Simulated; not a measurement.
Timings for C2H5AlCaO: HF and r²SCAN

C2H5AlCaO has 10 atoms, and is taken here as neutral and with spin multiplicity 1. A run at the r²SCAN-D4/def2-SVP level (109 basis functions) needed 2.6 s, on 2 threads of an Arm Neoverse V2. Every run below took under ten seconds.

Neighbour distances include: Ca–Al 2.66 Å, Al–O 1.67 Å, Al–C 2.05 Å, C–C 1.33 Å. Single points, run with an electronic-structure code. Each one ran with 2 threads of an Arm Neoverse V2.

Method     Basis                     Energy (hartree)  Wall time  Notes
r²SCAN-D4  def2-SVP (109 functions)  −1073.98415       2.6 s      no search from other starts
HF         STO-3G (42 functions)     −1060.44854       0.18 s

No cost ratio is given, since the runs differ in settings.

The r²SCAN-D4/def2-SVP run was launched with:
    dft run input.yaml --threads 2 --pin off --max-ram 4350MiB --events-out events.jsonl --progress --plain --runs-dir runs

Times are wall-clock times, each measured once on a shared host, where other jobs can slow it. The times of the program are those of a development build of December 2026. Unless noted, its times include a search for a lower state from other starts. The results hold for the settings shown, and need not be converged.
